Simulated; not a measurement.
# Timings for PdBr2: PBE, PBE0 and more

PdBr2 has 3 atoms, and is taken here with a charge of −1 and with spin multiplicity 2. A run at the PBE0-D4/def2-TZVPD level (154 basis functions) needed 6.5 s, on 2 threads of an Intel Xeon Platinum 8488C (Sapphire Rapids), building on an earlier run.

Neighbour distances: Pd–Br 2.30 Å. Single points, run with an electronic-structure code. Settings: def2-TZVPD (154 functions); unrestricted; no search from other starts; core potential; started from an earlier run. Each one ran with 2 threads of an Intel Xeon Platinum 8488C (Sapphire Rapids).

| Method | Energy (hartree) | Wall time |
| --- | --- | --- |
| PBE-D4 | −5275.62662 | 3.6 s |
| r²SCAN-D4 | −5276.39113 | 7.0 s |
| PBE0-D4 | −5275.77127 | 6.5 s |

No ratio to PBE-D4 is drawn for r²SCAN-D4 or PBE0-D4, because of a start from an earlier run.

The PBE0-D4 run was launched with `dft run in.yaml --threads 2 --pin off --events-out ev --progress --plain --max-ram 4352MiB`.

Times are wall-clock times, each measured once on a shared host, where other jobs can slow it. The times of the program are those of a development build of December 2026. Results belong to these settings; their convergence is not shown here.
